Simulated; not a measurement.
# SiNH3BrF: results and run times by method

SiNH3BrF (SMILES N[SiH](F)Br) has 7 atoms, and is taken here as neutral and with spin multiplicity 3, which need not be its ground state. A run at the BCCD(T)/aug-cc-pVTZ level (270 basis functions) took 75 s, on one NVIDIA H100 GPU and 2 threads of an AMD EPYC 7R13 (Zen 3). Every run below took under five minutes.

Neighbour distances include: Si–Br 2.21 Å, Si–F 1.59 Å, Si–N 1.69 Å, Si–H 1.47 Å. Single point, computed with an electronic-structure code. Settings: aug-cc-pVTZ (270 functions); restricted open-shell. BCCD(T) (16 frozen orbitals) took 75 s on one NVIDIA H100 GPU and 2 threads of an AMD EPYC 7R13 (Zen 3). Result: energy −3017.89583 hartree, correlation energy −0.85595 hartree.

Another geometry was used too. Neighbour distances include: Si–Br 1.84 Å, Si–F 2.01 Å, Si–N 1.38 Å, Si–H 1.41 Å. The geometry need not be a minimum. Single point with forces, computed with an electronic-structure code. Settings: def2-TZVP (165 functions); unrestricted. r²SCAN0 took 3.7 min on 2 threads of an AMD EPYC 7R13 (Zen 3). Result: energy −3019.65373 hartree, dipole 3.37 D.

The BCCD(T)/aug-cc-pVTZ run was launched with `dft run in.yaml --threads 2 --pin off --events-out ev --progress --plain --max-ram 22528MiB --backend cuda --devices 0, --max-vram 18GiB`.

Each time is the wall time of a single run on a host shared with other jobs, which makes it rough. Other jobs may have used the GPU too. The times of the program are those of a development build of December 2026. Unless noted, its times include a search for a lower state from other starts. Results belong to these settings; their convergence is not shown here.
